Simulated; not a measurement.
# WSi127 at 3 levels of theory: results, times and hardware

The system is a supercell of composition WSi127. A run at the HSE06 level (128 atoms, 1×1×1 shifted k mesh) took 44 s, on one NVIDIA H100 GPU and 4 threads of an AMD EPYC 7R13 (Zen 3), building on an earlier run.

Cell: 128 atoms, edges of 15.471 Å, angles of 60°, 20.46 Å³ per atom. Single points with forces, run with an electronic-structure code. Settings: no spin polarisation. Each one ran with one NVIDIA H100 GPU and 4 threads of an AMD EPYC 7R13 (Zen 3).
- PBE (plane waves to 420 eV with PAW (an earlier set); 2×2×2 shifted mesh; started from an earlier run; also populations and analysis of states): 18 s; no gap, largest force 0.253 eV/Å
- r²SCAN (plane waves to 500 eV with PAW (an earlier set); 2×2×2 shifted mesh): 10 s; no gap, largest force 0.260 eV/Å
- HSE06 (plane waves to 420 eV with PAW (an earlier set); 1×1×1 shifted mesh; started from an earlier run; also populations and analysis of states): 44 s; gap 0.85 eV, largest force 0.183 eV/Å

No ratio to PBE is drawn for r²SCAN or HSE06, since the runs differ in settings.

Times are wall-clock times, each measured once on a host shared with other jobs, which makes it rough. Other jobs may have used the GPU too. The times of the program are those of a development build of December 2026. Gaps lie between the cell's highest filled and lowest empty level on the k mesh. Results belong to these settings; their convergence is not shown here.
